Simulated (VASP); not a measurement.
# AuSBr: results and run times by method

The system is a crystal of composition AuSBr. A run at the PBE0 level (6 atoms, 2×2×2 k mesh) finished in 5.1 min in VASP, with 1 MPI rank on an AMD EPYC 7R13 (Zen 3).

Cell: 6 atoms, space group Cmcm, edges of 4.813, 4.813 and 6.234 Å, angles of 90°, 90° and 102.5°, 23.50 Å³ per atom. Single points with forces, stress and fields on a grid, run with VASP 6.6.1. Settings: no spin polarisation.

| Method | Basis | k mesh | Gap (eV) | Pressure (GPa) | Largest force (eV/Å) | Wall time | Hardware |
| --- | --- | --- | --- | --- | --- | --- | --- |
| PBE | PAW (Au, Br, S), 500 eV | 7×7×6 | none | 7.1 | 1.105 | 2.8 min | 1 MPI rank, AMD EPYC (Zen 5) |
| PBE0 | PAW (Au, Br, S), 400 eV | 2×2×2 | none | 3.8 | 1.359 | 5.1 min | 1 MPI rank, AMD EPYC 7R13 (Zen 3) |

No ratio is drawn from the two times, since the runs differ in hardware and settings. The forces show that the atoms are well away from equilibrium. The time of PBE0 includes a first step with PBE, which took 16 s.

Each step of the PBE0 run was launched with `mpirun -np 1 vasp_std > vasp.out`.

Each time is the wall time of a single run on a shared host, where other jobs can slow it. The 2×2×2 mesh is coarse, and a denser one would cost more. Results belong to these settings; their convergence is not shown here.
